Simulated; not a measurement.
# How long does r²SCAN take for C2H5AlBrCl?

C2H5AlBrCl has 10 atoms, and is taken here as neutral and with spin multiplicity 1. A run at the r²SCAN-D4/def2-SVP level (121 basis functions) needed 5.1 s, on 2 threads of an Intel Xeon at 2.5 GHz (Skylake/Cascade Lake). Every run below took under ten seconds.

Neighbour distances include: Al–Br 2.51 Å, C–Br 2.02 Å, Al–Cl 2.23 Å, C–Cl 1.85 Å. Single points, computed with an electronic-structure code. Each one ran with 2 threads of an Intel Xeon at 2.5 GHz (Skylake/Cascade Lake).

| Method | Basis | Energy (hartree) | HOMO–LUMO gap (eV) | Wall time | Notes |
| --- | --- | --- | --- | --- | --- |
| r²SCAN-D4 | def2-SVP (121 functions) | −3355.28743 | 5.41 | 5.1 s | no search from other starts |
| HF | STO-3G (51 functions) | −3315.99264 | – | 1.1 s |  |

No cost ratio is given, since the runs differ in settings.

The r²SCAN-D4/def2-SVP run was launched with `dft run input.yaml --threads 2 --pin off --max-ram 5220MiB --events-out events.jsonl --progress --plain --runs-dir runs`.

Times are wall-clock times, each measured once on a shared host, where other jobs can slow it. The program was a development build of December 2026, and later builds may differ in speed. Unless noted, its times include a search for a lower state from other starts. The results hold for the settings shown, and need not be converged.
